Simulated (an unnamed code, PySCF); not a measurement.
# How long does PBE0 take for PI3?

PI3 (SMILES I[P+](I)I) has 4 atoms, and is taken here with a charge of +1 and with spin multiplicity 2. A run at the PBE0/def2-TZVPD level (220 basis functions) needed 3.9 min in the unnamed code, on 1 thread of an Arm Neoverse V1.

Neighbour distances: P–I 2.38 Å. Single point, run with PySCF 2.14.0 (with in-house routines). Settings: ma-def2-TZVP (203 functions); unrestricted; density fitting; core potential; ωB97X-D3(BJ). Result: energy −1234.51936 hartree.

Another geometry was used too. Neighbour distances: P–I 2.50 Å. Single point, run with the unnamed code. Settings: def2-TZVPD (220 functions); unrestricted; core potential. PBE0 took 3.9 min on 1 thread of an Arm Neoverse V1. Result: energy −1234.13864 hartree.

The PBE0/def2-TZVPD run was launched with `dft run input.yaml --threads 1 --pin off --max-ram 2610MiB --events-out events.jsonl --progress --plain --runs-dir runs`.

Times are wall-clock times, each measured once on a shared host, where other jobs can slow it. The unnamed code was a development build of December 2026, and later builds may differ in speed. Unless noted, its times include a search for a lower state from other starts. Results belong to these settings; their convergence is not shown here.
